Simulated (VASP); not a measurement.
# Timings for Al2P3H3O9: PBE and r²SCAN

The system is a periodic cell of composition Al2P3H3O9. A run at the r²SCAN level (34 atoms, 3×3×3 k mesh) needed 50 min in VASP, with 1 MPI rank on an Intel Xeon Platinum 8259CL (Cascade Lake).

Cell: 34 atoms, space group P6_3/m, edges of 7.876, 7.876 and 7.124 Å, angles of 90°, 90° and 120°, 11.26 Å³ per atom. Single points with forces and stress, run with VASP 6.6.1. Settings: a 3×3×3 k mesh; no spin polarisation.

| Method | Basis | Gap (eV) | Pressure (GPa) | Largest force (eV/Å) | Wall time | Hardware | Notes |
| --- | --- | --- | --- | --- | --- | --- | --- |
| PBE | PAW (Al, H, O, P), 600 eV | 6.31 | 1.1 | 0.095 | 2.2 min | 1 × NVIDIA H100 + 1 MPI rank, AMD EPYC 7R13 (Zen 3) |  |
| r²SCAN | PAW (Al, H, O, P), 520 eV | 7.03 | −4.5 | 0.592 | 50 min | 1 MPI rank, Intel Xeon Platinum 8259CL (Cascade Lake) | also field gradients |

No cost ratio is given, since the runs differ in hardware and settings. The time of r²SCAN includes a first step with PBE, which took 10 min.

Each step of the r²SCAN run was launched with `mpirun -np 1 vasp_std > vasp.out`.

Each time is the wall time of a single run on a host shared with other jobs, which makes it rough. Other jobs may have used the GPU too. Gaps are read on the k mesh, which can miss the band edges. The results hold for the settings shown, and need not be converged.
